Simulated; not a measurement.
# How long does r²SCAN take for GaSiH2O?

GaSiH2O (SMILES O=[Si-][GaH2]) has 5 atoms, and is taken here with a charge of −1 and with spin multiplicity 1. A run at the r²SCAN-D4/def2-SVPD level (101 basis functions) took 3.9 s, on 1 thread of an Intel Xeon at 2.5 GHz (Skylake/Cascade Lake). Every run below took under ten seconds.

Neighbour distances: Ga–Si 1.41 Å, Si–O 1.33 Å, Ga–H 1.14 Å. Single points, computed with an electronic-structure code. Each one ran with 1 thread of an Intel Xeon at 2.5 GHz (Skylake/Cascade Lake).

| Method | Basis | Energy (hartree) | Wall time | Notes |
| --- | --- | --- | --- | --- |
| r²SCAN-D4 | def2-SVPD (101 functions) | −2289.49458 | 3.9 s | no search from other starts |
| HF | STO-3G (34 functions) | −2260.82294 | 0.49 s |  |

No ratio is drawn from the two times, since the runs differ in settings.

The r²SCAN-D4/def2-SVPD run was launched with `dft run input.yaml --threads 1 --pin off --max-ram 2610MiB --events-out events.jsonl --progress --plain --runs-dir runs`.

Times are wall-clock times, each measured once on a shared host, where other jobs can slow it. The program was a development build of December 2026, and later builds may differ in speed. Unless noted, its times include a search for a lower state from other starts. Results belong to these settings; their convergence is not shown here.
